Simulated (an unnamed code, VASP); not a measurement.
InAl3Sb4: results and run times by method

The system is a crystal of composition InAl3Sb4. A run at the HSE06 level (8 atoms, 4×2×2 k mesh) finished in 2.9 min in the unnamed code, on 4 threads of an Intel Xeon Platinum 8259CL (Cascade Lake).

Cell: 8 atoms, space group Pmm2, edges of 4.432, 8.864 and 6.265 Å, angles of 90°, 30.77 Å³ per atom. Single points with forces, stress and bands on a path, run with the unnamed code. Settings: no spin polarisation. Each one ran with 4 threads of an Intel Xeon Platinum 8259CL (Cascade Lake).

Method  Basis        k mesh  Gap (eV)  Pressure (GPa)  Largest force (eV/Å)  Wall time  Notes
PBE     PAW, 420 eV  6×4×4   0.90      1.3             0.062                 26 s
r²SCAN  PAW, 500 eV  6×4×4   1.24      0.0             0.003                 32 s       also fields on a grid
HSE06   PAW, 420 eV  4×2×2   1.52      −0.2            0.030                 2.9 min    also fields on a grid
PBE0    PAW, 420 eV  4×2×2   2.16      −0.3            0.036                 3.3 min

No ratio to PBE is drawn for r²SCAN, HSE06 or PBE0, since the runs differ in settings.

The cell is the same as above. Single points with forces and stress, run with VASP 6.6.1. Settings: no spin polarisation. Each one ran with 1 MPI rank on an Intel Xeon.

Method  Basis                       k mesh  Gap (eV)  Pressure (GPa)  Largest force (eV/Å)
PBE     PAW (Al, In_d, Sb), 500 eV  6×4×4   0.89      1.4             0.041
r²SCAN  PAW (Al, In_d, Sb), 550 eV  6×4×4   1.23      0.1             0.010
PBE0    PAW (Al, In_d, Sb), 400 eV  4×2×2   2.23      −0.8            0.040

Starting cell: 8 atoms, space group Pmm2, edges of 4.471, 8.939 and 6.317 Å, angles of 90°, 31.56 Å³ per atom. Relaxation of cell and atoms, computed with the unnamed code. Settings: plane waves to 500 eV with PAW; a 6×4×4 k mesh; no spin polarisation. r²SCAN took 1.7 min on 4 threads of an Intel Xeon Platinum 8259CL (Cascade Lake). Result: relaxed volume 30.77 Å³/atom, gap 1.24 eV.

The HSE06 run was launched with:
    dft run input.yaml --threads 4 --pin off --max-ram 6451MiB --backend cpu --events-out ev --progress --plain --runs-dir out

Times are wall-clock times, each measured once on a host shared with other jobs, which makes it rough. The times of the unnamed code are those of a development build of December 2026. Gaps are read on the k mesh, which can miss the band edges. Results belong to these settings; their convergence is not shown here.
